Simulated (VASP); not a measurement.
# The cost of calculations on LiAlSe2

The system is a crystal of composition LiAlSe2. A run at the HSE06 level (4 atoms, 4×4×4 k mesh) took 51 min in VASP, with 1 MPI rank on an AMD EPYC 7R13 (Zen 3).

Cell: 4 atoms, space group P-4m2, edges of 3.893, 3.893 and 6.038 Å, angles of 90°, 22.87 Å³ per atom. Single points with forces and stress, run with VASP 6.6.1. Settings: plane waves to 650 eV with PAW (Al, Li_sv, Se); a 4×4×4 k mesh; no spin polarisation.

| Method | Gap (eV) | Pressure (GPa) | Largest force (eV/Å) | Wall time | Hardware | Notes |
| --- | --- | --- | --- | --- | --- | --- |
| HSE06 | 3.26 | −0.1 | 0.035 | 51 min | 1 MPI rank, AMD EPYC 7R13 (Zen 3) |  |
| PBE0 | 3.97 | −0.2 | 0.035 | 39 min | 1 MPI rank, Intel Xeon Platinum 8259CL (Cascade Lake) | also fields on a grid |

No ratio is drawn from the two times, since the runs differ in hardware and settings. The times of HSE06 and PBE0 include a first step with PBE, which took 27 s and 28 s. A busy host probably lengthened the run of HSE06.

Each step of the HSE06 run was launched with `mpirun -np 1 vasp_std > vasp.out`.

Each time is the wall time of a single run on a host shared with other jobs, which makes it rough. Gaps are read on the k mesh, which can miss the band edges. Results belong to these settings; their convergence is not shown here.
